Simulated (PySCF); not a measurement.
Timings for C5H10OSi2: PBE and PBE0

C5H10OSi2 (SMILES COC1=C[SiH2]C=C[SiH2]1) has 18 atoms, and is taken here as neutral and with spin multiplicity 1. An NMR calculation at the PBE0/pcSseg-1 level (200 basis functions) finished in 29 s in PySCF, on 1 thread of an Arm Neoverse V2. Every run below took under a minute.

Neighbour distances include: Si–C 1.86 to 1.89 Å, C–O 1.35 to 1.40 Å, C–C 1.35 Å, Si–H 1.50 Å. NMR calculations, computed with PySCF 2.14.0 (with in-house routines). Settings: pcSseg-1 (200 functions); density fitting. Hardware for each run: 1 thread of an Arm Neoverse V2.

Method  Mean C shielding (ppm)  Mean H shielding (ppm)  HOMO–LUMO gap (eV)  Wall time  Notes
PBE     54.6                    26.28                   3.99                38 s
PBE0    56.5                    26.35                   6.07                29 s       continuum solvent, chloroform

No cost ratio is given, since the runs differ in settings.

Times are wall-clock times, each measured once on a host shared with other jobs, which makes it rough. The results hold for the settings shown, and need not be converged.
